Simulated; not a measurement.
# Timings for CH3LiO: HF and r²SCAN

CH3LiO has 6 atoms, and is taken here as neutral and with spin multiplicity 1. A run at the r²SCAN-D4/def2-SVP level (52 basis functions) needed 3.6 s, on 1 thread of an AMD EPYC (Zen 3). Every run below took under ten seconds.

Neighbour distances: C–O 1.12 Å, Li–O 1.89 Å, Li–H 1.42 Å. No bond of normal length joins CHLiO, H and H, which come within 0.81 Å. Single points, computed with an electronic-structure code. Each run used 1 thread of an AMD EPYC (Zen 3).

| Method | Basis | Energy (hartree) | Wall time | Notes |
| --- | --- | --- | --- | --- |
| r²SCAN-D4 | def2-SVP (52 functions) | −122.38606 | 3.6 s | no search from other starts |
| HF | STO-3G (18 functions) | −120.24099 | 0.45 s |  |

No cost ratio is given, since the runs differ in settings. A busy host probably lengthened the run of r²SCAN-D4/def2-SVP.

The r²SCAN-D4/def2-SVP run was launched with `dft run input.yaml --threads 1 --pin off --max-ram 2610MiB --events-out events.jsonl --progress --plain --runs-dir runs`.

Times are wall-clock times, each measured once on a host shared with other jobs, which makes it rough. The program was a development build of December 2026, and later builds may differ in speed. Unless noted, its times include a search for a lower state from other starts. The results hold for the settings shown, and need not be converged.
